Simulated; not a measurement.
# What HF and r²SCAN cost for CH5GeK

CH5GeK has 8 atoms, and is taken here as neutral and with spin multiplicity 1. A run at the r²SCAN-D4/def2-SVP level (95 basis functions) took 2.3 s, on 2 threads of an Intel Xeon at 2.7 GHz.

Neighbour distances: K–Ge 3.04 Å, Ge–C 2.04 Å, K–H 2.05 Å, C–H 1.09 Å. Single points, computed with an electronic-structure code. Each run used 2 threads of an Intel Xeon at 2.7 GHz.
- r²SCAN-D4 (def2-SVP, 95 functions; no search from other starts): 2.3 s; energy −2717.55076 hartree
- HF (STO-3G, 41 functions): 0.39 s; energy −2685.02417 hartree

No cost ratio is given, since the runs differ in settings.

The r²SCAN-D4/def2-SVP run was launched with `dft run input.yaml --threads 2 --pin off --max-ram 4350MiB --events-out events.jsonl --progress --plain --runs-dir runs`.

Times are wall-clock times, each measured once on a shared host, where other jobs can slow it. The program was a development build of December 2026, and later builds may differ in speed. Unless noted, its times include a search for a lower state from other starts. The results hold for the settings shown, and need not be converged.
